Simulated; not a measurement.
# What r²SCAN and CCSD(T) cost for CBInO

CBInO (SMILES O=C=[B][In]) has 4 atoms, and is taken here as neutral and with spin multiplicity 3, which need not be its ground state. A run at the CCSD(T)/def2-TZVPP level (143 basis functions) finished in 98 s, on 1 thread of an Arm Neoverse N1. Every run below took under five minutes.

Neighbour distances: In–B 2.37 Å, C–O 1.17 Å, B–C 1.45 Å. Single points, run with an electronic-structure code. Settings: unrestricted; core potential. Hardware for each run: 1 thread of an Arm Neoverse N1.

| Method | Basis | Energy (hartree) | Correlation energy (hartree) | Dipole (D) | Wall time | Notes |
| --- | --- | --- | --- | --- | --- | --- |
| PBE0 | def2-TZVPD (170 functions) | −328.13342 | – | 2.09 | 39 s | also forces |
| CCSD(T) | def2-TZVPP (143 functions) | −327.35719 | −0.72943 | – | 98 s | 7 frozen orbitals |

No cost ratio is given, since the runs differ in settings.

Another geometry was used too. Neighbour distances: In–B 2.45 Å, C–O 1.19 Å, B–C 1.41 Å. Single point, run with an electronic-structure code. Settings: def2-SVP (68 functions); unrestricted; no search from other starts; core potential. r²SCAN-D4 took 5.7 s on 1 thread of an Arm Neoverse N1. Result: energy −328.12338 hartree.

The CCSD(T)/def2-TZVPP run was launched with `dft run input.yaml --threads 1 --pin off --max-ram 2610MiB --events-out events.jsonl --progress --plain --runs-dir runs`.

Times are wall-clock times, each measured once on a host shared with other jobs, which makes it rough. The program was a development build of December 2026, and later builds may differ in speed. Unless noted, its times include a search for a lower state from other starts. The results hold for the settings shown, and need not be converged.
